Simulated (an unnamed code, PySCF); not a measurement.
# Timings for BHSeClF: LDA, CCSD(T) and more

BHSeClF (SMILES FB(Cl)[SeH]) has 5 atoms, and is taken here as neutral and with spin multiplicity 1. A run at the CCSD(T)/def2-QZVPP level (303 basis functions) finished in 12 s in the unnamed code, on one NVIDIA H100 GPU and 2 threads of an AMD EPYC 7R13 (Zen 3).

Neighbour distances: B–Se 1.94 Å, B–Cl 1.75 Å, B–F 1.32 Å, Se–H 1.47 Å. Single points, run with the unnamed code.

| Method | Basis | Energy (hartree) | Correlation energy (hartree) | HOMO–LUMO gap (eV) | Dipole (D) | Wall time | Hardware | Notes |
| --- | --- | --- | --- | --- | --- | --- | --- | --- |
| LDA | def2-TZVPP (166 functions) | −2981.42353 | – | 4.85 | – | 0.85 s | 2 threads, AMD EPYC 7R13 (Zen 3) |  |
| revPBE-D4 | def2-TZVPP (166 functions) | −2986.92717 | – | 5.01 | – | 1.4 s | 2 threads, AMD EPYC 7R13 (Zen 3) |  |
| B97M-V | def2-TZVPP (166 functions) | −2986.66052 | – | 5.71 | – | 5.5 s | 2 threads, AMD EPYC 7R13 (Zen 3) |  |
| r²SCAN-D4 | def2-TZVPP (166 functions) | −2987.14524 | – | 5.56 | 1.14 | 3.2 s | 2 threads, AMD EPYC 7R13 (Zen 3) | also forces |
| HSE06-D4 | def2-TZVPP (166 functions) | −2986.66949 | – | 6.27 | – | 2.3 s | 2 threads, AMD EPYC 7R13 (Zen 3) |  |
| LC-ωPBE | def2-TZVPP (166 functions) | −2986.70777 | – | 11.96 | – | 1.8 s | 2 threads, AMD EPYC 7R13 (Zen 3) |  |
| PBE0-D4 | def2-TZVPP (166 functions) | −2986.67989 | – | 7.05 | – | 2.4 s | 2 threads, AMD EPYC 7R13 (Zen 3) |  |
| PBE-QIDH | def2-TZVPP (166 functions) | −2986.26124 | – | – | – | 3.8 s | 2 threads, AMD EPYC 7R13 (Zen 3) | 16 frozen orbitals |
| RPA@PBE | def2-TZVPP (166 functions) | −2985.43540 | −1.24696 | – | – | 2.8 s | 2 threads, AMD EPYC 7R13 (Zen 3) | 16 frozen orbitals |
| CCSD(T) | def2-TZVPP (166 functions) | −2985.10328 | −0.86049 | – | – | 4.8 s | 1 × NVIDIA H100 + 2 threads, AMD EPYC 7R13 (Zen 3) | 16 frozen orbitals |
| CCSD(T) | def2-QZVPP (303 functions) | −2985.50293 | −1.19489 | – | – | 12 s | 1 × NVIDIA H100 + 2 threads, AMD EPYC 7R13 (Zen 3) | 16 frozen orbitals |

At the same numerical settings on the same kind of machine, PBE0-D4/def2-TZVPP took about 1.7 times as long as revPBE-D4/def2-TZVPP, PBE-QIDH/def2-TZVPP about 2.7 times and RPA@PBE/def2-TZVPP about 2.0 times. No ratio to revPBE-D4/def2-TZVPP is drawn for r²SCAN-D4/def2-TZVPP, CCSD(T)/def2-TZVPP or CCSD(T)/def2-QZVPP, since the runs differ in hardware or settings.

Another geometry was used too. Neighbour distances: B–Se 1.94 Å, B–Cl 1.76 Å, B–F 1.31 Å, Se–H 1.45 Å. Single points, run with PySCF 2.14.0. Each one ran with 1 thread of an Intel Xeon at 2.5 GHz (Skylake/Cascade Lake).

| Method | Basis | Energy (hartree) | Correlation energy (hartree) | HOMO–LUMO gap (eV) | Notes |
| --- | --- | --- | --- | --- | --- |
| MP2 | cc-pVDZ (78 functions) | −2984.70902 | −0.55562 | – | density fitting with def2-universal-jkfit |
| G₀W₀@SOGGA11-X | pcseg-2 (151 functions) | – | – | 11.24 |  |

The GW gap is that between quasiparticle levels.

The CCSD(T)/def2-QZVPP run was launched with `dft run in.yaml --threads 2 --pin off --events-out ev --progress --plain --max-ram 32768MiB --backend cuda --devices 0, --max-vram 18GiB`.

Times are wall-clock times, each measured once on a shared host, where other jobs can slow it. Other jobs may have used the GPU too. The times of the unnamed code are those of a development build of December 2026. Unless noted, its times include a search for a lower state from other starts. Results belong to these settings; their convergence is not shown here.
